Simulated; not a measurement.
# Timings for RbPH2O4: PBE and r²SCAN

The system is a crystal of composition RbPH2O4. A run at the r²SCAN level (16 atoms, 5×5×5 k mesh) needed 93 s, on 1 thread of an Arm Neoverse V1.

Cell: 16 atoms, space group Fdd2, edges of 6.479, 6.458 and 7.589 Å, angles of 54.2°, 54° and 71.8°, 13.00 Å³ per atom. Single points with forces, stress, populations and field gradients, computed with an electronic-structure code. Settings: a 5×5×5 k mesh; no spin polarisation. Each run used 1 thread of an Arm Neoverse V1.

| Method | Basis | Gap (eV) | Pressure (GPa) | Largest force (eV/Å) | Wall time | Notes |
| --- | --- | --- | --- | --- | --- | --- |
| PBE | PAW, 420 eV | 5.59 | 5.2 | 0.998 | 51 s | also fields on a grid |
| r²SCAN | PAW, 500 eV | 6.16 | 1.4 | 0.336 | 93 s |  |

No cost ratio is given, since the runs differ in settings.

The r²SCAN run was launched with `dft run input.yaml --threads 1 --pin off --max-ram 2560MiB --backend cpu --events-out ev --progress --plain --runs-dir out`.

Times are wall-clock times, each measured once on a shared host, where other jobs can slow it. The times of the program are those of a development build of December 2026. Gaps are read on the k mesh, which can miss the band edges. Results belong to these settings; their convergence is not shown here.
